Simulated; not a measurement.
# What PBE and r²SCAN cost for Ti2W

The system is a crystal of composition Ti2W. A run at the r²SCAN level (3 atoms, 18×18×18 k mesh) took 6.6 min, on 1 thread of an AMD EPYC (Zen 3). Every run below took under ten minutes.

Cell: 3 atoms, space group Fmmm, edges of 7.207, 7.011 and 2.799 Å, angles of 82.6°, 74.7° and 22.7°, 16.67 Å³ per atom. Single points with forces and stress, computed with an electronic-structure code. Settings: no spin polarisation.

| Method | Basis | k mesh | Gap (eV) | Pressure (GPa) | Largest force (eV/Å) | Wall time | Hardware | Notes |
| --- | --- | --- | --- | --- | --- | --- | --- | --- |
| PBE | PAW, 420 eV | 6×6×6 | none | 0.3 | 0.012 | 2.7 s | 1 thread, Arm Neoverse V2 |  |
| r²SCAN | PAW, 500 eV | 18×18×18 | none | −1.7 | 0.070 | 6.6 min | 1 thread, AMD EPYC (Zen 3) | also bands on a path, DOS, Bader charges, populations and fields on a grid |

No ratio is drawn from the two times, since the runs differ in hardware and settings.

The r²SCAN run was launched with `dft run input.yaml --threads 1 --pin off --max-ram 2560MiB --backend cpu --events-out ev --progress --plain --runs-dir out`.

Times are wall-clock times, each measured once on a host shared with other jobs, which makes it rough. The times of the program are those of a development build of December 2026. The results hold for the settings shown, and need not be converged.
